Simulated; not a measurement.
# What PBE and r²SCAN0 cost for PdTlF3

The system is a periodic cell of composition PdTlF3. A run at the r²SCAN0 level (5 atoms, 4×4×4 k mesh) took 5.7 min, on 4 threads of an Arm Neoverse V1.

Cell: 5 atoms, edges of 4.271, 4.271 and 4.272 Å, angles of 89.5°, 90° and 89.8°, 15.59 Å³ per atom. Single points with forces, stress and populations, computed with an electronic-structure code. Settings: spin-polarised.
- PBE (plane waves to 420 eV with PAW; 4×4×4 mesh): 28 s on 1 thread of an Arm Neoverse V1; no gap, pressure 4.4 GPa, largest force 0.026 eV/Å, net moment 0.63 μB
- PBEsol (plane waves to 420 eV with PAW; 5×5×5 mesh; total moment held): 7.3 s on 4 threads of an Arm Neoverse V1; no gap, pressure −1.0 GPa, largest force 0.019 eV/Å, net moment 0.00 μB
- r²SCAN+U (plane waves to 500 eV with PAW; 5×5×5 mesh; U = 4 eV on Pd; also fields on a grid): 15 s on 4 threads of an Intel Xeon 6975P-C (Granite Rapids); gap 2.11 eV, pressure 4.1 GPa, largest force 0.025 eV/Å, net moment 2.00 μB

No ratio to PBE is drawn for r²SCAN+U, since the runs differ in hardware and settings.

Another cell: 5 atoms, edges of 4.271, 4.271 and 4.272 Å, angles of 89.7°, 90° and 89.9°, 15.59 Å³ per atom. Single point with forces, stress, DOS and populations, run with an electronic-structure code. Settings: plane waves to 500 eV with PAW; a 4×4×4 k mesh; spin-polarised. r²SCAN0 took 5.7 min on 4 threads of an Arm Neoverse V1. Result: gap 3.25 eV, pressure 2.9 GPa, net moment 2.00 μB.

Starting cell: 5 atoms, edges of 4.349 Å, angles of 89.9°, 90° and 89.9°, 16.45 Å³ per atom. Relaxation of cell and atoms, run with an electronic-structure code. Settings: plane waves to 500 eV with PAW; a 10×10×10 k mesh; no spin polarisation. r²SCAN took 19 min on 1 thread of an Arm Neoverse V1. Result: relaxed volume 15.60 Å³/atom, no gap.

The r²SCAN0 run was launched with `dft run input.yaml --threads 4 --pin off --max-ram 8192MiB --backend cpu --events-out ev --progress --plain --runs-dir out`.

Each time is the wall time of a single run on a shared host, where other jobs can slow it. The program was a development build of December 2026, and later builds may differ in speed. With spin, its times can include a search for a lower state. Gaps are read on the k mesh, which can miss the band edges. Results belong to these settings; their convergence is not shown here.
